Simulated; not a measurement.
# Timings for C10H14Br2CrO4: PBE, RPA@PBE and more

C10H14Br2CrO4 has 31 atoms, and is taken here with a charge of −2 and with spin multiplicity 3, which need not be its ground state. A run at the RPA@PBE/def2-SVP level (361 basis functions) finished in 11 s, on one NVIDIA H100 GPU and 2 threads of an AMD EPYC 7R13 (Zen 3), building on an earlier run.

Neighbour distances include: Cr–Br 2.60 Å, Cr–O 1.95 to 1.96 Å, C–O 1.29 Å, C–C 1.41 to 1.52 Å. Single points, computed with an electronic-structure code. Settings: unrestricted; no search from other starts; started from an earlier run. Each run used one NVIDIA H100 GPU and 2 threads of an AMD EPYC 7R13 (Zen 3).

| Method | Basis | Energy (hartree) | Correlation energy (hartree) | Wall time | Notes |
| --- | --- | --- | --- | --- | --- |
| LDA | def2-TZVP (659 functions) | −6868.63547 | – | 7.5 s | density fitting |
| PBE-D4 | def2-TZVP (659 functions) | −6881.91709 | – | 7.5 s | density fitting |
| r²SCAN-D4 | def2-TZVP (659 functions) | −6883.30105 | – | 11 s | density fitting |
| PBE0-D4 | def2-TZVP (659 functions) | −6882.11193 | – | 12 s | density fitting |
| B2PLYP | def2-TZVP (659 functions) | −6882.14559 | – | 15 s | 37 frozen orbitals; density fitting |
| MP2 | def2-SVP (361 functions) | −6876.09899 | −2.81018 | 8.1 s | 37 frozen orbitals |
| RPA@PBE | def2-SVP (361 functions) | −6877.49073 | −4.51453 | 11 s | 37 frozen orbitals |

No ratio to PBE-D4/def2-TZVP is drawn for the higher levels, because of different settings or a start from an earlier run. The highest filled level lies above zero in at least one run, where the extra charge is then held only by the finite basis. ⟨S²⟩ of the unrestricted determinant reaches 3.17, against 2.00 for a pure spin state.

The RPA@PBE/def2-SVP run was launched with `dft run in.yaml --threads 2 --pin off --events-out ev --progress --plain --max-ram 22528MiB --backend cuda --devices 0, --max-vram 18GiB`.

Times are wall-clock times, each measured once on a host shared with other jobs, which makes it rough. Other jobs may have used the GPU too. The times of the program are those of a development build of December 2026. Results belong to these settings; their convergence is not shown here.
